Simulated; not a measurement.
The cost of calculations on SiH5F

SiH5F has 7 atoms, and is taken here as neutral and with spin multiplicity 1. A run at the CCSD(T)/def2-TZVPP level (143 basis functions) finished in 9.0 s, on 2 threads of an Arm Neoverse V1.

Neighbour distances: Si–F 1.60 Å, Si–H 1.48 Å, H–H 0.75 Å. No bond of normal length joins SiH3F and H2, which come within 2.65 Å. Single points, computed with an electronic-structure code. Hardware for each run: 2 threads of an Arm Neoverse V1.

Method     Basis                       Energy (hartree)  Correlation energy (hartree)  HOMO–LUMO gap (eV)  Wall time  Notes
LDA        def2-TZVPP (143 functions)  −390.54690        –                             –                   0.55 s
PBE-D4     def2-TZVPP (143 functions)  −392.15507        –                             –                   0.90 s
B97M-V     def2-TZVPP (143 functions)  −392.30346        –                             –                   4.5 s
r²SCAN-D4  def2-TZVPP (143 functions)  −392.34384        –                             –                   2.0 s
B3LYP-D4   def2-TZVPP (143 functions)  −392.45428        –                             –                   1.1 s
PBE0-D4    def2-TZVPP (143 functions)  −392.18981        –                             9.64                1.1 s
ωB97M-V    def2-TZVPP (143 functions)  −392.34872        –                             –                   4.0 s
PBE-QIDH   def2-TZVPP (143 functions)  −392.09730        –                             –                   1.9 s      6 frozen orbitals
MP2        def2-QZVPP (277 functions)  −391.83084        −0.45081                      –                   5.5 s      6 frozen orbitals
RPA@PBE    def2-TZVPP (143 functions)  −392.05234        −0.71874                      –                   1.9 s      6 frozen orbitals
CCSD(T)    def2-TZVPP (143 functions)  −391.81997        −0.45500                      –                   9.0 s      6 frozen orbitals

With matching settings and hardware, PBE-QIDH/def2-TZVPP took about 0.41 times as long as B97M-V/def2-TZVPP, RPA@PBE/def2-TZVPP about 0.41 times and CCSD(T)/def2-TZVPP about 2.0 times. A ratio under one can come from fewer iterations or a quieter host. No ratio to B97M-V/def2-TZVPP is drawn for MP2/def2-QZVPP, since the runs differ in settings.

The CCSD(T)/def2-TZVPP run was launched with:
    dft run in.yaml --threads 2 --pin off --events-out ev --progress --plain --max-ram 4352MiB

Times are wall-clock times, each measured once on a host shared with other jobs, which makes it rough. The times of the program are those of a development build of December 2026. Unless noted, its times include a search for a lower state from other starts. The results hold for the settings shown, and need not be converged.
